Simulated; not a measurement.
# Timings for GaSiH3ClF: HF and r²SCAN

GaSiH3ClF (SMILES [F][GaH-]([SiH2+])[Cl]) has 7 atoms, and is taken here as neutral and with spin multiplicity 1. A run at the r²SCAN-D4/def2-SVP level (97 basis functions) needed 2.0 s, on 1 thread of an Intel Xeon 6975P-C (Granite Rapids).

Neighbour distances include: Ga–Cl 2.07 Å, Ga–Si 2.46 Å, Ga–F 1.87 Å, Ga–H 1.55 Å. Single points, run with an electronic-structure code. Hardware for each run: 1 thread of an Intel Xeon 6975P-C (Granite Rapids).
- r²SCAN-D4 (def2-SVP, 97 functions; no search from other starts): 2.0 s; energy −2775.56653 hartree, HOMO–LUMO gap 2.90 eV
- HF (STO-3G, 44 functions): 0.38 s; energy −2740.85901 hartree

No cost ratio is given, since the runs differ in settings.

The r²SCAN-D4/def2-SVP run was launched with `dft run input.yaml --threads 1 --pin off --max-ram 2610MiB --events-out events.jsonl --progress --plain --runs-dir runs`.

Each time is the wall time of a single run on a shared host, where other jobs can slow it. The program was a development build of December 2026, and later builds may differ in speed. Unless noted, its times include a search for a lower state from other starts. Results belong to these settings; their convergence is not shown here.
